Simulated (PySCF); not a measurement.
# How long does PBE0 take for C12H9NSe?

C12H9NSe (SMILES c1ccc2[se]c(-n3cccc3)cc2c1) has 23 atoms, and is taken here as neutral and with spin multiplicity 1. An NMR calculation at the PBE0/pcSseg-1 level (307 basis functions) needed 62 s in PySCF, on 2 threads of an AMD EPYC 7B13 (Zen 3).

Neighbour distances: C–Se 1.88 to 1.89 Å, C–N 1.38 to 1.39 Å, C–C 1.36 to 1.44 Å, C–H 1.09 Å. NMR calculations, run with PySCF 2.14.0 (with in-house routines). Settings: pcSseg-1 (307 functions); density fitting. Hardware for each run: 2 threads of an AMD EPYC 7B13 (Zen 3).
- PBE0 (also field gradients): 62 s; mean C shielding 53.3 ppm, mean H shielding 24.10 ppm, HOMO–LUMO gap 5.07 eV
- mPW1PW91: 58 s; mean C shielding 52.3 ppm, mean H shielding 24.17 ppm, HOMO–LUMO gap 5.07 eV

No cost ratio is given, since the runs differ in settings.

Times are wall-clock times, each measured once on a shared host, where other jobs can slow it. The results hold for the settings shown, and need not be converged.
